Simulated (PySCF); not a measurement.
# C11H11NO2 at 3 levels of theory: results, times and hardware

C11H11NO2 (SMILES OCCOc1cccc2cccnc12) has 25 atoms, and is taken here as neutral and with spin multiplicity 1. An NMR calculation at the B3LYP/pcSseg-1 level (293 basis functions) took 3.0 min in PySCF, on 1 thread of an Intel Xeon Platinum 8259CL (Cascade Lake). Every run below took under five minutes.

Neighbour distances include: C–O 1.35 to 1.41 Å, C–N 1.30 to 1.35 Å, C–C 1.37 to 1.54 Å, O–H 0.97 Å. NMR calculations, computed with PySCF 2.14.0 (with in-house routines). Settings: pcSseg-1 (293 functions); density fitting. Each one ran with 1 thread of an Intel Xeon Platinum 8259CL (Cascade Lake).
- PBE: 4.6 min; mean C shielding 57.9 ppm, mean H shielding 25.19 ppm, HOMO–LUMO gap 2.66 eV
- B3LYP: 3.0 min; mean C shielding 54.7 ppm, mean H shielding 25.39 ppm, HOMO–LUMO gap 4.12 eV
- PBE0: 3.6 min; mean C shielding 60.7 ppm, mean H shielding 25.22 ppm, HOMO–LUMO gap 4.47 eV

No ratio to PBE is drawn for B3LYP or PBE0, because of possibly different loads on the hosts. A busy host probably lengthened the runs of PBE, B3LYP and PBE0.

Each time is the wall time of a single run on a shared host, where other jobs can slow it. Results belong to these settings; their convergence is not shown here.
